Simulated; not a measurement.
How long does CCSD(T) take for C2H10SiSn?

C2H10SiSn (SMILES C[CH]([SiH3])[SnH3]) has 14 atoms, and is taken here as neutral and with spin multiplicity 1. A run at the CCSD(T)/def2-TZVPP level (294 basis functions) took 4.2 s, on one NVIDIA H100 GPU and 2 threads of an AMD EPYC 7R13 (Zen 3). Every run below took under ten seconds.

Neighbour distances include: Sn–C 2.16 Å, Si–C 1.87 Å, C–C 1.53 Å, Sn–H 1.71 Å. Single points, computed with an electronic-structure code. Settings: core potential. Each one ran with one NVIDIA H100 GPU and 2 threads of an AMD EPYC 7R13 (Zen 3).

Method     Basis                       Energy (hartree)  Correlation energy (hartree)  HOMO–LUMO gap (eV)  Dipole (D)  Wall time  Notes
PBE-D4     def2-TZVPP (294 functions)  −585.75219        –                             5.91                0.98        3.8 s      also forces
r²SCAN-D4  def2-TZVPP (294 functions)  −586.02906        –                             6.52                0.98        3.3 s      also forces
PBE0-D4    def2-TZVPP (294 functions)  −585.81437        –                             7.79                –           3.0 s
ωB97M-V    def2-TZVPP (294 functions)  −585.88927        –                             11.31               0.92        3.4 s      also forces
ωB97X-V    def2-TZVPP (294 functions)  −585.94561        –                             11.81               –           2.5 s
B2PLYP     def2-TZVPP (294 functions)  −585.60930        –                             –                   –           2.1 s      11 frozen orbitals
MP2        def2-QZVPP (566 functions)  −584.93707        −1.07364                      –                   –           3.7 s      11 frozen orbitals
CCSD(T)    def2-TZVPP (294 functions)  −584.76118        −0.91254                      –                   –           4.2 s      11 frozen orbitals

No ratio to PBE-D4/def2-TZVPP is drawn for the higher levels, because of different settings or a GPU on a shared host.

The CCSD(T)/def2-TZVPP run was launched with:
    dft run in.yaml --threads 2 --pin off --events-out ev --progress --plain --max-ram 22528MiB --backend cuda --devices 0, --max-vram 18GiB

Each time is the wall time of a single run on a host shared with other jobs, which makes it rough. Other jobs may have used the GPU too. The program was a development build of December 2026, and later builds may differ in speed. Unless noted, its times include a search for a lower state from other starts. The results hold for the settings shown, and need not be converged.
